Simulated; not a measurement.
# What PBEsol and r²SCAN cost for GeSiO4

The system is a periodic cell of composition GeSiO4. A run at the r²SCAN level (72 atoms, 1×1×1 shifted k mesh) needed 9.0 s, on one NVIDIA H100 GPU and 2 threads of an AMD EPYC 7R13 (Zen 3).

Cell: 72 atoms, space group P1, edges of 9.950, 9.944 and 11.097 Å, angles of 90°, 90° and 120°, 13.21 Å³ per atom. Single point with forces, populations and analysis of states, run with an electronic-structure code. Settings: plane waves to 500 eV with PAW; a 1×1×1 shifted k mesh; no spin polarisation; symmetry off. r²SCAN took 9.0 s on one NVIDIA H100 GPU and 2 threads of an AMD EPYC 7R13 (Zen 3). Result: gap 5.42 eV, largest force 0.275 eV/Å.

Starting cell: 72 atoms, space group P1, edges of 9.942, 9.942 and 11.132 Å, angles of 90°, 90° and 120°, 13.23 Å³ per atom. Relaxation of the atoms and part of the cell, computed with an electronic-structure code. Further output: populations. Settings: plane waves to 420 eV with PAW; a 1×1×1 shifted k mesh; no spin polarisation; symmetry off. PBEsol took 20 s on one NVIDIA H100 GPU and 2 threads of an AMD EPYC 7R13 (Zen 3). Result: relaxed volume 13.21 Å³/atom, gap 4.67 eV.

The r²SCAN run was launched with `dft run in.yaml --threads 2 --pin off --max-ram 20900MiB --runs-dir r --events-out ev --progress --plain --backend cuda --devices 0, --max-vram 18GiB`.

Times are wall-clock times, each measured once on a shared host, where other jobs can slow it. Other jobs may have used the GPU too. The program was a development build of December 2026, and later builds may differ in speed. Gaps are read on the k mesh, which can miss the band edges. The 1×1×1 mesh is coarse, and a denser one would cost more. The results hold for the settings shown, and need not be converged.
